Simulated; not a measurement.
# C4H5ClOSi: results and run times by method

C4H5ClOSi (SMILES OC1=C[SiH](Cl)C=C1) has 12 atoms, and is taken here as neutral and with spin multiplicity 1. A run at the CCSD(T)/def2-SVP level (131 basis functions) took 11 s, on 2 threads of an Intel Xeon 6975P-C (Granite Rapids).

Neighbour distances include: Si–Cl 2.09 Å, Si–C 1.86 to 1.89 Å, C–O 1.35 Å, C–C 1.36 to 1.49 Å. Single points, computed with an electronic-structure code. Each run used 2 threads of an Intel Xeon 6975P-C (Granite Rapids).

| Method | Basis | Energy (hartree) | Correlation energy (hartree) | Wall time | Notes |
| --- | --- | --- | --- | --- | --- |
| MP2 | def2-TZVPP (309 functions) | −978.98301 | −1.16565 | 9.0 s | 15 frozen orbitals |
| CCSD(T) | def2-SVP (131 functions) | −978.30367 | −1.01218 | 11 s | 15 frozen orbitals |

No ratio is drawn from the two times, since the runs differ in settings.

Another geometry was used too. Neighbour distances include: Si–Cl 2.02 Å, Si–C 1.87 to 1.89 Å, C–O 1.35 Å, C–C 1.33 to 1.47 Å. Single point, run with an electronic-structure code. Settings: def2-SVP (131 functions); no search from other starts. r²SCAN-D4 took 1.6 s on 2 threads of an Intel Xeon 6975P-C (Granite Rapids). Result: energy −979.78218 hartree, HOMO–LUMO gap 3.26 eV.

The CCSD(T)/def2-SVP run was launched with `dft run input.yaml --threads 2 --pin off --max-ram 5220MiB --events-out events.jsonl --progress --plain --runs-dir runs`.

Each time is the wall time of a single run on a shared host, where other jobs can slow it. The program was a development build of December 2026, and later builds may differ in speed. Unless noted, its times include a search for a lower state from other starts. The results hold for the settings shown, and need not be converged.
